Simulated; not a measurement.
# How long does CCSD(T) take for NaAlBH2?

NaAlBH2 has 5 atoms, and is taken here as neutral and with spin multiplicity 2. A run at the CCSD(T)/def2-TZVPP level (133 basis functions) needed 35 s, on 2 threads of an Intel Xeon 6975P-C (Granite Rapids). Every run below took under a minute.

Neighbour distances: Al–B 2.09 Å, Na–B 2.46 Å, Al–H 1.60 Å. Single points, run with an electronic-structure code. Settings: def2-TZVPP (133 functions); unrestricted. Each one ran with 2 threads of an Intel Xeon 6975P-C (Granite Rapids).

| Method | Energy (hartree) | Correlation energy (hartree) | Wall time | Notes |
| --- | --- | --- | --- | --- |
| PBE-D4 | −430.34903 | – | 8.5 s |  |
| r²SCAN-D4 | −430.56822 | – | 15 s |  |
| B3LYP-D4 | −430.69691 | – | 6.0 s |  |
| PBE0-D4 | −430.39231 | – | 6.0 s |  |
| ωB97M-V | −430.59252 | – | 18 s |  |
| CCSD(T) | −429.88497 | −0.37316 | 35 s | 7 frozen orbitals |

No ratio to PBE-D4 is drawn for the higher levels, because of different settings or searches for a lower state. ⟨S²⟩ of the unrestricted determinant reaches 1.09, against 0.75 for a pure spin state. The T1 diagnostic reaches 0.061, so coupled cluster is less dependable here than usual.

The CCSD(T) run was launched with `dft run in.yaml --threads 2 --pin off --events-out ev --progress --plain --max-ram 4352MiB`.

Each time is the wall time of a single run on a host shared with other jobs, which makes it rough. The program was a development build of December 2026, and later builds may differ in speed. Unless noted, its times include a search for a lower state from other starts. Results belong to these settings; their convergence is not shown here.
